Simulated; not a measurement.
What PBEsol and HSE06 cost for LiSi32C32

The system is a supercell of composition LiSi32C32. A run at the HSE06 level (65 atoms, 1×1×1 shifted k mesh) needed 23 s, on one NVIDIA H100 GPU and 4 threads of an AMD EPYC 7R13 (Zen 3). Every run below took under a minute.

Cell: 65 atoms, edges of 8.714 Å, angles of 90°, 10.18 Å³ per atom. Single point with forces, populations, fields on a grid and analysis of states, computed with an electronic-structure code. Settings: plane waves to 420 eV with PAW; a 1×1×1 shifted k mesh; spin-polarised; symmetry off. HSE06 took 23 s on one NVIDIA H100 GPU and 4 threads of an AMD EPYC 7R13 (Zen 3). Result: largest force 0.036 eV/Å.

At one k point in this cell, the results of HSE06 may be off.

Starting cell: 65 atoms, edges of 8.714 Å, angles of 90°, 10.18 Å³ per atom. Its atoms' positions may differ from those above. Relaxation of the atoms, run with an electronic-structure code. Further output: populations and fields on a grid. Settings: plane waves to 420 eV with PAW; a 1×1×1 shifted k mesh; spin-polarised; symmetry off. PBEsol took 7.2 s on one NVIDIA H100 GPU and 4 threads of an AMD EPYC 7R13 (Zen 3). Result: gap 0.12 eV, net moment 1.00 μB.

The HSE06 run was launched with:
    dft run in.yaml --threads 4 --pin off --max-ram 38950MiB --runs-dir r --events-out ev --progress --plain --backend cuda --devices 0, --max-vram 37GiB

Times are wall-clock times, each measured once on a shared host, where other jobs can slow it. Other jobs may have used the GPU too. The program was a development build of December 2026, and later builds may differ in speed. With spin, its times can include a search for a lower state. Gaps lie between the cell's highest filled and lowest empty level on the k mesh. The 1×1×1 mesh is coarse, and a denser one would cost more. Some runs may not have reached the lowest state. Results belong to these settings; their convergence is not shown here.
